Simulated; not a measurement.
Timings for CH6AlN: PBE, CCSD(T) and more

CH6AlN has 9 atoms, and is taken here with a charge of −1 and with spin multiplicity 2. A run at the CCSD(T)/def2-SVPD level (112 basis functions) finished in 3.0 min, on 1 thread of an Arm Neoverse V2. Every run below took under five minutes.

Neighbour distances include: Al–N 1.77 Å, C–N 1.45 Å, Al–H 1.58 Å, N–H 1.01 Å. Single points, computed with an electronic-structure code. Settings: unrestricted. Each run used 1 thread of an Arm Neoverse V2.

Method   Basis                      Energy (hartree)  Correlation energy (hartree)  Wall time  Notes
BLYP     def2-SVPD (112 functions)  −338.67691        –                             44 s
PBE      def2-SVPD (112 functions)  −338.46313        –                             24 s
r²SCAN   def2-SVPD (112 functions)  −338.64781        –                             44 s
HF       def2-SVPD (112 functions)  −337.54246        –                             13 s
B3LYP    6-31G* (61 functions)      −338.87143        –                             9.3 s
MP2      def2-SVPD (112 functions)  −337.96144        −0.41898                      13 s       7 frozen orbitals
CCSD(T)  def2-SVPD (112 functions)  −338.01973        −0.47727                      3.0 min    7 frozen orbitals

No ratio to PBE/def2-SVPD is drawn for the higher levels, because of different settings or searches for a lower state. The highest filled level lies above zero in at least one run, where the extra charge is then held only by the finite basis. MP2/def2-SVPD gives 88 % of the correlation energy of CCSD(T)/def2-SVPD.

The CCSD(T)/def2-SVPD run was launched with:
    dft run molecule.yaml --threads 1 --pin off --max-ram 2610MiB --events-out events.jsonl --progress --plain --runs-dir runs

Each time is the wall time of a single run on a shared host, where other jobs can slow it. The times of the program are those of a development build of December 2026. Unless noted, its times include a search for a lower state from other starts. Results belong to these settings; their convergence is not shown here.
